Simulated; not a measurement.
# CH7FSn: results and run times by method

CH7FSn has 10 atoms, and is taken here as neutral and with spin multiplicity 1. A geometry optimisation at the B3LYP/def2-SVPD level (131 basis functions) finished in 22 s, on 4 threads of an AMD EPYC 9R45 (Zen 5). Every run below took under a minute.

Neighbour distances at the start: Sn–C 2.17 Å, Sn–H 1.71 to 1.74 Å, F–H 0.93 Å, C–H 1.10 Å. No bond of normal length joins CH6Sn and HF, which come within 1.86 Å. Geometry optimisation, computed with an electronic-structure code. Settings: def2-SVPD (131 functions); core potential. B3LYP took 22 s on 4 threads of an AMD EPYC 9R45 (Zen 5). Result: energy −356.41015 hartree, dipole 2.89 D.

Neighbour distances at the start: Sn–C 2.16 Å, Sn–H 1.71 to 1.72 Å, F–H 0.93 Å, C–H 1.10 Å. No bond of normal length joins CH6Sn and HF, which come within 1.91 Å. Geometry optimisation, computed with an electronic-structure code. Settings: def2-SVP (89 functions); core potential. r²SCAN-D4 took 39 s on 2 threads of an Intel Xeon 6975P-C (Granite Rapids). Result: energy −356.31422 hartree, dipole 1.41 D.

The B3LYP/def2-SVPD run was launched with `dft run input.yaml --threads 4 --pin off --max-ram 5120MiB --backend cpu --events-out ev --progress --plain --runs-dir out`.

Times are wall-clock times, each measured once on a shared host, where other jobs can slow it. The times of the program are those of a development build of December 2026. Unless noted, its times include a search for a lower state from other starts. Results belong to these settings; their convergence is not shown here.
